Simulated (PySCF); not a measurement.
# C6H11Cl: results and run times by method

C6H11Cl (SMILES CCC=C(C)CCl) has 18 atoms, and is taken here as neutral and with spin multiplicity 1. An NMR calculation at the HSE06/6-31++G** level (196 basis functions) needed 58 s in PySCF, on 1 thread of an Arm Neoverse V1. Every run below took under a minute.

Neighbour distances: C–Cl 1.80 Å, C–C 1.33 to 1.53 Å, C–H 1.08 to 1.09 Å. NMR calculations with field gradients, run with PySCF 2.14.0 (with in-house routines). Settings: density fitting. Each one ran with 1 thread of an Arm Neoverse V1.
- HSE06 (6-31++G**, 196 functions): 58 s; mean C shielding 135.1 ppm, mean H shielding 29.39 ppm, HOMO–LUMO gap 5.94 eV
- PBE0 (pcSseg-1, 181 functions): 24 s; mean C shielding 120.4 ppm, mean H shielding 29.26 ppm, HOMO–LUMO gap 6.89 eV

No cost ratio is given, since the runs differ in settings.

Each time is the wall time of a single run on a host shared with other jobs, which makes it rough. The results hold for the settings shown, and need not be converged.
